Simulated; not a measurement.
# The cost of calculations on C9H6

C9H6 (SMILES C#CC#CC#CC1CC1) has 15 atoms, and is taken here as neutral and with spin multiplicity 1. A run at the r²SCAN-D4/def2-SVP level (156 basis functions) finished in 2.0 s, on 4 threads of an Arm Neoverse V1. Every run below took under ten seconds.

Neighbour distances: C–C 1.21 to 1.51 Å, C–H 1.05 to 1.08 Å. Single points, run with an electronic-structure code. Each one ran with 4 threads of an Arm Neoverse V1.
- r²SCAN-D4 (def2-SVP, 156 functions; no search from other starts): 2.0 s; energy −345.88916 hartree
- HF (STO-3G, 51 functions): 0.22 s; energy −339.86024 hartree

No cost ratio is given, since the runs differ in settings.

The r²SCAN-D4/def2-SVP run was launched with `dft run input.yaml --threads 4 --pin off --max-ram 7830MiB --events-out events.jsonl --progress --plain --runs-dir runs`.

Times are wall-clock times, each measured once on a shared host, where other jobs can slow it. The program was a development build of December 2026, and later builds may differ in speed. Unless noted, its times include a search for a lower state from other starts. The results hold for the settings shown, and need not be converged.
